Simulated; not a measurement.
The cost of calculations on SnSiH6S

SnSiH6S (SMILES [SiH3][S][SnH3]) has 9 atoms, and is taken here as neutral and with spin multiplicity 1. A run at the CCSD(T)/def2-TZVPP level (218 basis functions) took 2.3 min, on 2 threads of an Arm Neoverse V1. Every run below took under five minutes.

Neighbour distances: Sn–S 2.41 Å, Si–S 2.13 Å, Sn–H 1.70 Å, Si–H 1.48 to 1.49 Å. Single points, computed with an electronic-structure code. Settings: core potential. Each one ran with 2 threads of an Arm Neoverse V1.

Method     Basis                       Energy (hartree)  Correlation energy (hartree)  HOMO–LUMO gap (eV)  Dipole (D)  Wall time  Notes
BLYP-D4    def2-TZVPP (218 functions)  −905.57511        –                             4.47                –           3.5 s
revPBE-D4  def2-TZVPP (218 functions)  −905.56532        –                             4.61                –           3.3 s
B97M-V     def2-TZVPP (218 functions)  −905.46924        –                             5.20                –           15 s
r²SCAN-D4  def2-TZVPP (218 functions)  −905.66210        –                             5.14                1.45        8.0 s      also forces
HSE06-D4   def2-TZVPP (218 functions)  −905.36488        –                             5.80                –           5.5 s
PBE0-D4    def2-TZVPP (218 functions)  −905.38180        –                             6.56                –           4.8 s
ωB97X-V    def2-TZVPP (218 functions)  −905.51406        –                             10.77               –           12 s
B2PLYP     def2-TZVPP (218 functions)  −905.16935        –                             –                   –           8.5 s      14 frozen orbitals
MP2        def2-QZVPP (402 functions)  −904.26261        −0.88044                      –                   –           25 s       14 frozen orbitals
RPA@PBE    def2-TZVPP (218 functions)  −904.38030        −1.07499                      –                   –           7.5 s      14 frozen orbitals
CCSD(T)    def2-TZVPP (218 functions)  −904.07017        −0.71045                      –                   –           2.3 min    14 frozen orbitals

At the same numerical settings on the same kind of machine, B2PLYP/def2-TZVPP took about 2.5 times as long as BLYP-D4/def2-TZVPP, RPA@PBE/def2-TZVPP about 2.2 times and CCSD(T)/def2-TZVPP about 41 times. No ratio to BLYP-D4/def2-TZVPP is drawn for r²SCAN-D4/def2-TZVPP or MP2/def2-QZVPP, since the runs differ in settings.

The CCSD(T)/def2-TZVPP run was launched with:
    dft run in.yaml --threads 2 --pin off --events-out ev --progress --plain --max-ram 4352MiB

Each time is the wall time of a single run on a shared host, where other jobs can slow it. The times of the program are those of a development build of December 2026. Unless noted, its times include a search for a lower state from other starts. Results belong to these settings; their convergence is not shown here.
